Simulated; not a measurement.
Ag3SbP2: results and run times by method

The system is a periodic cell of composition Ag3SbP2. A run at the r²SCAN level (6 atoms, 8×6×6 k mesh) finished in 81 s, on 1 thread of an Intel Xeon 6975P-C (Granite Rapids).

Cell: 6 atoms, space group P1, edges of 4.581, 4.660 and 6.252 Å, angles of 81.3°, 77.7° and 79.9°, 21.25 Å³ per atom. Single points with forces and stress, run with an electronic-structure code. Settings: an 8×6×6 k mesh; no spin polarisation. Each run used 1 thread of an Intel Xeon 6975P-C (Granite Rapids).

Method  Basis        Gap (eV)  Pressure (GPa)  Largest force (eV/Å)  Wall time  Notes
PBE     PAW, 420 eV  none      0.0             0.009                 3.4 min    also bands on a path, DOS, Bader charges, populations and fields on a grid
r²SCAN  PAW, 500 eV  none      −1.4            0.204                 81 s

No cost ratio is given, since the runs differ in settings.

The r²SCAN run was launched with:
    dft run input.yaml --threads 1 --pin off --max-ram 2560MiB --backend cpu --events-out ev --progress --plain --runs-dir out

Times are wall-clock times, each measured once on a shared host, where other jobs can slow it. The program was a development build of December 2026, and later builds may differ in speed. Results belong to these settings; their convergence is not shown here.
